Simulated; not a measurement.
Timings for C5H7F2NO: r²SCAN, CCSD(T) and more

C5H7F2NO (SMILES OC1=NCC(C(F)F)C1) has 16 atoms, and is taken here as neutral and with spin multiplicity 1. A run at the CCSD(T)/def2-SVP level (161 basis functions) needed 3.0 min, on 2 threads of an Arm Neoverse V2.

Neighbour distances include: C–F 1.36 Å, C–O 1.34 Å, C–N 1.27 to 1.46 Å, C–C 1.51 to 1.56 Å. Single points, computed with an electronic-structure code. Hardware for each run: 2 threads of an Arm Neoverse V2.

Method   Basis                       Energy (hartree)  Correlation energy (hartree)  Wall time  Notes
MP2      def2-TZVPP (377 functions)  −523.57090        −1.74728                      29 s       9 frozen orbitals
CCSD(T)  def2-SVP (161 functions)    −522.68423        −1.47980                      3.0 min    9 frozen orbitals

No ratio is drawn from the two times, since the runs differ in settings.

Another geometry was used too. Neighbour distances include: C–F 1.36 Å, C–O 1.33 Å, C–N 1.26 to 1.44 Å, C–C 1.51 to 1.56 Å. Single point, run with an electronic-structure code. Settings: def2-SVP (161 functions); no search from other starts. r²SCAN-D4 took 4.8 s on 2 threads of an Arm Neoverse V2. Result: energy −523.75189 hartree, HOMO–LUMO gap 6.32 eV.

The CCSD(T)/def2-SVP run was launched with:
    dft run input.yaml --threads 2 --pin off --max-ram 5220MiB --events-out events.jsonl --progress --plain --runs-dir runs

Times are wall-clock times, each measured once on a host shared with other jobs, which makes it rough. The program was a development build of December 2026, and later builds may differ in speed. Unless noted, its times include a search for a lower state from other starts. Results belong to these settings; their convergence is not shown here.
